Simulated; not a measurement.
# Ca31O33: results and run times by method

The system is a supercell of composition Ca31O33 with a charge of +3 per cell. A run at the HSE06 level (64 atoms, 1×1×1 shifted k mesh) finished in 46 s, on one NVIDIA GB200 GPU and 8 threads of an Arm Neoverse V2. Every run below took under a minute.

Cell: 64 atoms, edges of 9.535 Å, angles of 90°, 13.55 Å³ per atom. Single point with forces, populations and analysis of states, computed with an electronic-structure code. Settings: plane waves to 420 eV with PAW; a 1×1×1 shifted k mesh; spin-polarised; symmetry off. HSE06 took 46 s on one NVIDIA GB200 GPU and 8 threads of an Arm Neoverse V2. Result: gap 0.39 eV, largest force 1.074 eV/Å, net moment 5.00 μB.

At one k point in this cell, the results of HSE06 may be off. The forces show that the atoms are well away from equilibrium.

Starting cell: 64 atoms, edges of 9.535 Å, angles of 90°, 13.55 Å³ per atom. Its atoms' positions may differ from those above. Relaxation of the atoms, run with an electronic-structure code. Further output: populations. Settings: plane waves to 420 eV with PAW; a 1×1×1 shifted k mesh; spin-polarised; symmetry off. PBEsol took 11 s on one NVIDIA GB200 GPU and 8 threads of an Arm Neoverse V2. Result: gap 0.04 eV, net moment 3.01 μB.

The HSE06 run was launched with `dft run in.yaml --threads 8 --pin off --max-ram 118750MiB --runs-dir r --events-out ev --progress --plain --backend cuda --devices 0, --max-vram 170GiB`.

Each time is the wall time of a single run on a host shared with other jobs, which makes it rough. Other jobs may have used the GPU too. The program was a development build of December 2026, and later builds may differ in speed. With spin, its times can include a search for a lower state. Gaps lie between the cell's highest filled and lowest empty level on the k mesh. Some runs may not have reached the lowest state. The results hold for the settings shown, and need not be converged.
